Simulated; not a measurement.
AlBH3S at 6 levels of theory: results, times and hardware

AlBH3S has 6 atoms, and is taken here as neutral and with spin multiplicity 2. A run at the CCSD(T)/def2-TZVPP level (157 basis functions) finished in 41 s, on 2 threads of an Arm Neoverse V2. Every run below took under a minute.

Neighbour distances include: Al–S 2.26 Å, B–S 1.75 Å, Al–B 2.37 Å, Al–H 1.60 Å. Single points, computed with an electronic-structure code. Settings: def2-TZVPP (157 functions); unrestricted. Each run used 2 threads of an Arm Neoverse V2.

Method     Energy (hartree)  Correlation energy (hartree)  Wall time  Notes
PBE-D4     −666.95255        –                             2.8 s
r²SCAN-D4  −667.23391        –                             7.0 s
B3LYP-D4   −667.35529        –                             3.8 s
PBE0-D4    −667.01550        –                             3.9 s
ωB97M-V    −667.23963        –                             12 s
CCSD(T)    −666.31704        −0.39935                      41 s       11 frozen orbitals

No ratio to PBE-D4 is drawn for the higher levels, because of different settings or searches for a lower state.

The CCSD(T) run was launched with:
    dft run in.yaml --threads 2 --pin off --events-out ev --progress --plain --max-ram 4352MiB

Each time is the wall time of a single run on a host shared with other jobs, which makes it rough. The times of the program are those of a development build of December 2026. Unless noted, its times include a search for a lower state from other starts. Results belong to these settings; their convergence is not shown here.
